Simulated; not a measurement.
# The cost of calculations on ScCuO2

The system is a crystal of composition ScCuO2. A relaxation of cell and atoms at the r²SCAN+rVV10 level (4 atoms, 8×8×8 k mesh) took 59 s, on 2 threads of an Arm Neoverse V2. Every run below took under five minutes.

Starting cell: 4 atoms, space group R3m, edges of 5.223 Å, angles of 38.3°, 12.31 Å³ per atom. Relaxation of cell and atoms, computed with an electronic-structure code. Settings: plane waves to 500 eV with PAW; an 8×8×8 k mesh; no spin polarisation. r²SCAN+rVV10 took 59 s on 2 threads of an Arm Neoverse V2. Result: relaxed volume 12.38 Å³/atom, no gap.

Starting cell: 8 atoms, space group P1, edges of 5.158, 10.316 and 5.209 Å, angles of 39.3°, 39° and 39°, 12.41 Å³ per atom. Relaxation of cell and atoms, computed with an electronic-structure code. Settings: plane waves to 420 eV with PAW; a 6×4×6 k mesh; no spin polarisation. PBEsol took 3.8 min on 2 threads of an Arm Neoverse V2. Result: relaxed volume 12.31 Å³/atom, no gap.

The r²SCAN+rVV10 run was launched with `dft run input.yaml --threads 2 --pin off --max-ram 2211MiB --backend cpu --events-out ev --progress --plain --runs-dir out`.

Each time is the wall time of a single run on a host shared with other jobs, which makes it rough. The program was a development build of December 2026, and later builds may differ in speed. Results belong to these settings; their convergence is not shown here.
